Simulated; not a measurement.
How long does CCSD(T) take for ZnO2?

ZnO2 has 3 atoms, and is taken here with a charge of −1 and with spin multiplicity 4, which need not be its ground state. A run at the CCSD(T)/def2-TZVPPD level (147 basis functions) took 18 s, on 4 threads of an Arm Neoverse V2, building on an earlier run. Every run below took under a minute.

Neighbour distances: Zn–O 1.92 Å. Single points, run with an electronic-structure code. Settings: unrestricted; no search from other starts; started from an earlier run. Each one ran with 4 threads of an Arm Neoverse V2.

Method      Basis                        Energy (hartree)  Correlation energy (hartree)  Wall time  Notes
BLYP-D4     def2-TZVPD (131 functions)   −1929.88245       –                             5.5 s
PBE-D4      def2-TZVPD (131 functions)   −1929.37931       –                             4.4 s
r²SCAN-D4   def2-TZVPD (131 functions)   −1929.71763       –                             15 s
HF          def2-TZVPD (131 functions)   −1927.53545       –                             1.6 s
PBE0-D4     def2-TZVPD (131 functions)   −1929.38922       –                             3.6 s
r²SCAN0-D4  def2-TZVPD (131 functions)   −1929.65636       –                             7.5 s
MP2         def2-TZVPD (131 functions)   −1928.33327       −0.79780                      1.1 s      11 frozen orbitals
RPA@PBE     def2-TZVPD (131 functions)   −1928.63020       −1.23428                      4.1 s      11 frozen orbitals
CCSD(T)     def2-TZVPPD (147 functions)  −1928.42058       −0.88467                      18 s       11 frozen orbitals

No ratio to PBE-D4/def2-TZVPD is drawn for the higher levels, because of different settings or a start from an earlier run. The highest filled level lies above zero in at least one run, where the extra charge is then held only by the finite basis.

The CCSD(T)/def2-TZVPPD run was launched with:
    dft run in.yaml --threads 4 --pin off --events-out ev --progress --plain --max-ram 3916MiB

Times are wall-clock times, each measured once on a shared host, where other jobs can slow it. The times of the program are those of a development build of December 2026. Results belong to these settings; their convergence is not shown here.
